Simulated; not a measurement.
# CuH2S: results and run times by method

CuH2S has 4 atoms, and is taken here with a charge of +1 and with spin multiplicity 1. A run at the CCSD(T)/def2-TZVPPD level (152 basis functions) needed 7.5 s, on 2 threads of an Arm Neoverse V2. Every run below took under ten seconds.

Neighbour distances: Cu–S 2.22 Å, S–H 1.35 Å. Single points, computed with an electronic-structure code. Each run used 2 threads of an Arm Neoverse V2.

| Method | Basis | Energy (hartree) | Correlation energy (hartree) | HOMO–LUMO gap (eV) | Wall time | Notes |
| --- | --- | --- | --- | --- | --- | --- |
| BLYP-D4 | def2-TZVPPD (152 functions) | −2039.77827 | – | – | 1.7 s |  |
| PBE-D4 | def2-TZVPPD (152 functions) | −2039.26366 | – | – | 1.3 s |  |
| B97M-V | def2-TZVPPD (152 functions) | −2039.23414 | – | – | 6.5 s |  |
| r²SCAN-D4 | def2-TZVPPD (152 functions) | −2039.63469 | – | – | 3.1 s |  |
| HF | STO-3G (29 functions) | −2014.45268 | – | – | 0.45 s |  |
| HSE06-D4 | def2-TZVPPD (152 functions) | −2039.28913 | – | – | 2.3 s |  |
| PBE0-D4 | def2-TZVPPD (152 functions) | −2039.29935 | – | 5.86 | 1.9 s |  |
| ωB97M-V | def2-TZVPPD (152 functions) | −2039.56546 | – | – | 7.0 s |  |
| B2PLYP | def2-TZVPPD (152 functions) | −2039.27616 | – | – | 4.7 s | 14 frozen orbitals |
| MP2 | def2-QZVPPD (245 functions) | −2038.19809 | −0.71219 | – | 7.0 s | 14 frozen orbitals |
| CCSD(T) | def2-TZVPPD (152 functions) | −2038.08812 | −0.65372 | – | 7.5 s | 14 frozen orbitals |

On like hardware and at like settings, ωB97M-V/def2-TZVPPD took about 5.4 times as long as PBE-D4/def2-TZVPPD, B2PLYP/def2-TZVPPD about 3.6 times and CCSD(T)/def2-TZVPPD about 5.8 times. No ratio to PBE-D4/def2-TZVPPD is drawn for MP2/def2-QZVPPD, since the runs differ in settings.

The CCSD(T)/def2-TZVPPD run was launched with `dft run in.yaml --threads 2 --pin off --events-out ev --progress --plain --max-ram 5222MiB`.

Times are wall-clock times, each measured once on a shared host, where other jobs can slow it. The program was a development build of December 2026, and later builds may differ in speed. Unless noted, its times include a search for a lower state from other starts. The results hold for the settings shown, and need not be converged.
